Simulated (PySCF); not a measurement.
# Timings for C2H3NSm: PBE, TPSSh and more

C2H3NSm has 7 atoms, and is taken here with a charge of +3 and with spin multiplicity 1. A run at the TPSSh level (90 basis functions) needed 5.3 s in PySCF, on 2 threads of an Arm Neoverse V1, building on an earlier run. Every run below took under ten seconds.

Neighbour distances include: Sm–N 2.19 Å, Sm–C 3.38 Å, C–N 1.19 Å, C–C 1.40 Å. Single points with forces, computed with PySCF 2.14.0. Settings: Sm lcecp-1-SVP with ECP51, N def2-SVP, C def2-SVP, H def2-SVP (90 functions); density fitting; 5 f electrons in the core, outside the multiplicity; started from an earlier run. Each run used 2 threads of an Arm Neoverse V1.
- BLYP: 4.2 s; energy −166.07360 hartree, HOMO–LUMO gap 3.35 eV
- PBE: 4.2 s; energy −165.98618 hartree, HOMO–LUMO gap 3.48 eV
- TPSS: 5.8 s; energy −166.18045 hartree, HOMO–LUMO gap 3.73 eV
- TPSSh: 5.3 s; energy −166.15671 hartree, HOMO–LUMO gap 4.53 eV

No ratio to PBE is drawn for TPSS or TPSSh, because of a start from an earlier run.

The TPSSh run was launched with `OMP_NUM_THREADS=2 python run.py`.

Each time is the wall time of a single run on a shared host, where other jobs can slow it. The results hold for the settings shown, and need not be converged.
